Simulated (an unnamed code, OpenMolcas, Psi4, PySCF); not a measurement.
# Timings for B2O2: PBE, CCSD(T) and more

B2O2 (SMILES O=BB=O) has 4 atoms, and is taken here as neutral and with spin multiplicity 1. A run at the CCSD(T)/aug-cc-pVDZ level (92 basis functions) took 9.0 s in the unnamed code, on 1 thread of an Intel Xeon 6975P-C (Granite Rapids).

Neighbour distances: B–O 1.20 Å, B–B 1.64 Å. Single points, computed with the unnamed code. Settings: aug-cc-pVDZ (92 functions). Each one ran with 1 thread of an Intel Xeon 6975P-C (Granite Rapids).

| Method | Energy (hartree) | Correlation energy (hartree) | HOMO–LUMO gap (eV) | Wall time | Notes |
| --- | --- | --- | --- | --- | --- |
| PBE | −200.02963 | – | 6.14 | 2.1 s |  |
| revPBE | −200.20471 | – | 6.15 | 2.1 s |  |
| r²SCAN | −200.15195 | – | 6.63 | 3.9 s |  |
| HF | −199.20767 | – | 15.35 | 1.2 s |  |
| PBE0 | −200.02555 | – | 8.55 | 2.5 s |  |
| r²SCAN0 | −200.11849 | – | 8.88 | 3.6 s |  |
| ωB97M-V | −200.21125 | – | 13.01 | 13 s |  |
| PBE-QIDH | −199.96024 | – | – | 3.6 s | 4 frozen orbitals |
| MP2 | −199.74934 | −0.54167 | – | 1.4 s | 4 frozen orbitals |
| RPA@PBE | −199.97354 | −0.80137 | – | 3.6 s | 4 frozen orbitals |
| CCSD(T) | −199.77359 | −0.56592 | – | 9.0 s | 4 frozen orbitals |

With matching settings and hardware, PBE-QIDH took about 1.7 times as long as revPBE, MP2 about 0.65 times and RPA@PBE about 1.7 times. A ratio under one can come from fewer iterations or a quieter host. No ratio to revPBE is drawn for CCSD(T), since the runs differ in settings. MP2 gives 96 % of the correlation energy of CCSD(T).

Neighbour distances: B–O 1.20 Å, B–B 1.64 Å. Single points, run with PySCF 2.14.0. Hardware for each run: 1 thread of an Intel Xeon at 2.5 GHz (Skylake/Cascade Lake).

| Method | Basis | Energy (hartree) | Correlation energy (hartree) | HOMO–LUMO gap (eV) | Notes |
| --- | --- | --- | --- | --- | --- |
| G₀W₀@M06-L | 6-311G* (72 functions) | – | – | 13.30 |  |
| CCSD(T) | 6-31+G* (72 functions) | −199.72220 | −0.53266 | – | 4 frozen orbitals |

The GW gap is that between quasiparticle levels.

Neighbour distances: B–O 1.20 Å, B–B 1.64 Å. Single points, run with Psi4 1.11. Settings: aug-cc-pVDZ (92 functions).

| Method | Energy (hartree) | Correlation energy (hartree) | HOMO–LUMO gap (eV) | Hardware | Notes |
| --- | --- | --- | --- | --- | --- |
| BLYP | −200.23680 | – | 6.12 | 1 thread, Intel Xeon at 2.5 GHz (Skylake/Cascade Lake) | also forces |
| M06-L | −200.23912 | – | 6.67 | 1 thread, Intel Xeon at 2.5 GHz (Skylake/Cascade Lake) | also forces |
| HF | −199.20767 | – | 15.35 | 1 thread, Intel Xeon Platinum 8259CL (Cascade Lake) |  |
| B3LYP | −200.26783 | – | 8.05 | 1 thread, Intel Xeon at 2.5 GHz (Skylake/Cascade Lake) | also forces |
| DSD-PBEP86 | −199.89049 | – | – | 1 thread, Intel Xeon at 2.5 GHz (Skylake/Cascade Lake) | 4 frozen orbitals; density fitting for correlation |
| MP2 | −199.74934 | −0.54167 | – | 1 thread, Intel Xeon Platinum 8259CL (Cascade Lake) | 4 frozen orbitals |
| MP3 | −199.73720 | −0.52954 | – | 1 thread, Intel Xeon at 2.5 GHz (Skylake/Cascade Lake) | 4 frozen orbitals |
| CCSD(T) | −199.77359 | −0.56592 | – | 1 thread, Intel Xeon at 2.5 GHz (Skylake/Cascade Lake) | 4 frozen orbitals |

MP2 gives 96 % of the correlation energy of CCSD(T).

The geometry is the same as just above. Single points, computed with OpenMolcas 26.06. Settings: aug-cc-pVDZ (92 functions). Hardware for each run: 1 thread of an Arm Neoverse V1.

| Method | Energy (hartree) | Correlation energy (hartree) | HOMO–LUMO gap (eV) | Notes |
| --- | --- | --- | --- | --- |
| PBE | −200.02963 | – | 6.14 | also forces |
| r²SCAN | −200.15195 | – | 6.63 | also forces |
| HF | −199.20767 | – | 15.35 | also forces |
| B3LYP | −200.26783 | – | 8.05 | also forces |
| B2PLYP | −200.09976 | – | – | 4 frozen orbitals |
| MP2 | −199.74934 | −0.54167 | – | 4 frozen orbitals |
| CCSD(T) | −199.77359 | −0.56592 | – | 4 frozen orbitals |

MP2 gives 96 % of the correlation energy of CCSD(T).

The CCSD(T)/aug-cc-pVDZ (unnamed code) run was launched with `dft run job.yaml --threads 1 --pin off --max-ram 3480MiB --events-out events.jsonl --progress --plain --runs-dir runs`.

Times are wall-clock times, each measured once on a shared host, where other jobs can slow it. The times of the unnamed code are those of a development build of December 2026. Unless noted, its times include a search for a lower state from other starts. Results belong to these settings; their convergence is not shown here.
